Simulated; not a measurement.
# How long does HSE06 take for GaSiH4OBr?

GaSiH4OBr (SMILES O[SiH2][GaH][Br]) has 8 atoms, and is taken here as neutral and with spin multiplicity 3, which need not be its ground state. A run at the HSE06/aug-cc-pVTZ level (306 basis functions) finished in 7.5 s, on 4 threads of an AMD EPYC 9R45 (Zen 5). Every run below took under ten seconds.

Neighbour distances include: Ga–Br 2.31 Å, Ga–Si 2.40 Å, Si–O 1.65 Å, Ga–H 1.56 Å. Single points, run with an electronic-structure code. Settings: unrestricted. Each one ran with 4 threads of an AMD EPYC 9R45 (Zen 5).
- HSE06 (aug-cc-pVTZ, 306 functions; no search from other starts; also forces): 7.5 s; energy −4865.45701 hartree, dipole 3.44 D
- PBE0-DH (6-31G*, 104 functions; 24 frozen orbitals): 2.2 s; energy −4864.48803 hartree

No ratio is drawn from the two times, since the runs differ in settings.

The HSE06/aug-cc-pVTZ run was launched with `dft run in.yaml --threads 4 --pin off --events-out ev --progress --plain --max-ram 10444MiB`.

Each time is the wall time of a single run on a shared host, where other jobs can slow it. The program was a development build of December 2026, and later builds may differ in speed. Unless noted, its times include a search for a lower state from other starts. The results hold for the settings shown, and need not be converged.
